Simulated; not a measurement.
Timings for CH3ClFInSn: PBE0, CCSD(T) and more

CH3ClFInSn has 8 atoms, and is taken here as neutral and with spin multiplicity 1. A run at the CCSD(T)/def2-SVP level (113 basis functions) took 26 s, on 2 threads of an Intel Xeon at 2.7 GHz.

Neighbour distances include: In–Sn 2.79 Å, Sn–Cl 2.52 Å, In–Cl 2.97 Å, Sn–F 2.10 Å. Single points, computed with an electronic-structure code. Settings: core potential. Each one ran with 2 threads of an Intel Xeon at 2.7 GHz.

Method   Basis                       Energy (hartree)  Correlation energy (hartree)  HOMO–LUMO gap (eV)  Dipole (D)  Wall time  Notes
PBE0     def2-SVPD (158 functions)   −1003.98016       –                             3.92                3.06        10 s       also forces
MP2      def2-TZVPP (246 functions)  −1002.51332       −1.21823                      –                   –           11 s       15 frozen orbitals
CCSD(T)  def2-SVP (113 functions)    −1001.65869       −0.70466                      –                   –           26 s       15 frozen orbitals

No ratio to PBE0/def2-SVPD is drawn for MP2/def2-TZVPP or CCSD(T)/def2-SVP, since the runs differ in settings.

The CCSD(T)/def2-SVP run was launched with:
    dft run input.yaml --threads 2 --pin off --max-ram 4350MiB --events-out events.jsonl --progress --plain --runs-dir runs

Times are wall-clock times, each measured once on a shared host, where other jobs can slow it. The program was a development build of December 2026, and later builds may differ in speed. Unless noted, its times include a search for a lower state from other starts. The results hold for the settings shown, and need not be converged.
